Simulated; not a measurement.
# C4H9NOSi at 3 levels of theory: results, times and hardware

C4H9NOSi (SMILES [SiH3]OC1=NCCC1) has 16 atoms, and is taken here as neutral and with spin multiplicity 1. A run at the CCSD(T)/def2-SVP level (147 basis functions) finished in 33 s, on 4 threads of an Arm Neoverse V1. Every run below took under a minute.

Neighbour distances include: Si–O 1.74 Å, C–O 1.34 Å, C–N 1.29 to 1.46 Å, C–C 1.51 to 1.56 Å. Single points, run with an electronic-structure code. Each run used 4 threads of an Arm Neoverse V1.
- MP2 (def2-TZVPP, 354 functions; 11 frozen orbitals): 11 s; energy −576.32855 hartree, correlation energy −1.22078 hartree
- CCSD(T) (def2-SVP, 147 functions; 11 frozen orbitals): 33 s; energy −575.76710 hartree, correlation energy −1.09032 hartree

No cost ratio is given, since the runs differ in settings.

Another geometry was used too. Neighbour distances include: Si–O 1.65 Å, C–O 1.32 Å, C–N 1.26 to 1.44 Å, C–C 1.51 to 1.55 Å. Single point, computed with an electronic-structure code. Settings: def2-SVP (147 functions); no search from other starts. r²SCAN-D4 took 2.2 s on 4 threads of an Arm Neoverse V1. Result: energy −576.83549 hartree.

The CCSD(T)/def2-SVP run was launched with `dft run input.yaml --threads 4 --pin off --max-ram 7830MiB --events-out events.jsonl --progress --plain --runs-dir runs`.

Each time is the wall time of a single run on a host shared with other jobs, which makes it rough. The times of the program are those of a development build of December 2026. Unless noted, its times include a search for a lower state from other starts. The results hold for the settings shown, and need not be converged.
